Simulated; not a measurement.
C2H3FOS: results and run times by method

C2H3FOS (SMILES FC1OCS1) has 8 atoms, and is taken here as neutral and with spin multiplicity 1. A geometry optimisation at the PBE0-D4/def2-SVP level (89 basis functions) took 19 s, on 1 thread of an Arm Neoverse V2.

Neighbour distances at the start: C–S 1.85 Å, C–F 1.37 Å, C–O 1.40 to 1.43 Å, C–H 1.11 Å. Geometry optimisations, computed with an electronic-structure code. Settings: def2-SVP (89 functions). Each run used 1 thread of an Arm Neoverse V2.

Method   Energy (hartree)  Dipole (D)  Wall time
PBE-D4   −650.48135        1.54        8.8 s
PBE0-D4  −650.51671        1.66        19 s

No ratio is drawn from the two times, because of possibly different numbers of steps.

The PBE0-D4 run was launched with:
    dft run input.yaml --threads 1 --pin off --max-ram 2560MiB --backend cpu --events-out ev --progress --plain --runs-dir out

Times are wall-clock times, each measured once on a host shared with other jobs, which makes it rough. The program was a development build of December 2026, and later builds may differ in speed. Unless noted, its times include a search for a lower state from other starts. The results hold for the settings shown, and need not be converged.
